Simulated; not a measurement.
# C5H6O3S: results and run times by method

C5H6O3S (SMILES O=S(=O)(O)C1=CCC=C1) has 15 atoms, and is taken here as neutral and with spin multiplicity 1. A run at the r²SCAN-D4/def2-SVP level (160 basis functions) needed 2.0 s, on 4 threads of an Arm Neoverse V2. Every run below took under ten seconds.

Neighbour distances include: S–O 1.42 to 1.62 Å, C–S 1.76 Å, C–C 1.34 to 1.50 Å, O–H 0.96 Å. Single points, computed with an electronic-structure code. Each one ran with 4 threads of an Arm Neoverse V2.

| Method | Basis | Energy (hartree) | Wall time | Notes |
| --- | --- | --- | --- | --- |
| r²SCAN-D4 | def2-SVP (160 functions) | −817.21658 | 2.0 s | no search from other starts |
| HF | STO-3G (55 functions) | −804.73722 | 0.20 s |  |

No ratio is drawn from the two times, since the runs differ in settings.

The r²SCAN-D4/def2-SVP run was launched with `dft run input.yaml --threads 4 --pin off --max-ram 7830MiB --events-out events.jsonl --progress --plain --runs-dir runs`.

Times are wall-clock times, each measured once on a shared host, where other jobs can slow it. The program was a development build of December 2026, and later builds may differ in speed. Unless noted, its times include a search for a lower state from other starts. Results belong to these settings; their convergence is not shown here.
